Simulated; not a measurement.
# Timings for Cs4Cl4: PBE, CCSD(T) and more

Cs4Cl4 has 8 atoms, and is taken here as neutral and with spin multiplicity 1. A run at the CCSD(T)/def2-SVP level (168 basis functions) needed 3.1 min, on 4 threads of an Arm Neoverse N1, building on an earlier run.

Neighbour distances: Cs–Cs 4.68 to 4.78 Å, Cs–Cl 3.11 to 3.37 Å. Single points, computed with an electronic-structure code. Settings: no search from other starts; core potential; started from an earlier run. Each one ran with 4 threads of an Arm Neoverse N1.

| Method | Basis | Energy (hartree) | Correlation energy (hartree) | HOMO–LUMO gap (eV) | Dipole (D) | Wall time | Notes |
| --- | --- | --- | --- | --- | --- | --- | --- |
| PBE-D4 | def2-TZVP (264 functions) | −1921.22231 | – | 3.97 | 0.67 | 14 s | also forces |
| B97M-V | def2-TZVP (264 functions) | −1921.52727 | – | 4.38 | – | 53 s |  |
| r²SCAN-D4 | def2-TZVP (264 functions) | −1921.88092 | – | 4.83 | – | 26 s |  |
| LC-ωPBE | def2-TZVP (264 functions) | −1921.55267 | – | 9.26 | – | 15 s |  |
| PBE0-D4 | def2-TZVP (264 functions) | −1921.34939 | – | 5.71 | – | 19 s |  |
| CCSD(T) | def2-SVP (168 functions) | −1918.12429 | −0.78034 | – | – | 3.1 min | 20 frozen orbitals |

No ratio to PBE-D4/def2-TZVP is drawn for the higher levels, since the runs differ in settings.

The CCSD(T)/def2-SVP run was launched with `dft run in.yaml --threads 4 --pin off --events-out ev --progress --plain --max-ram 8704MiB`.

Times are wall-clock times, each measured once on a shared host, where other jobs can slow it. The program was a development build of December 2026, and later builds may differ in speed. Results belong to these settings; their convergence is not shown here.
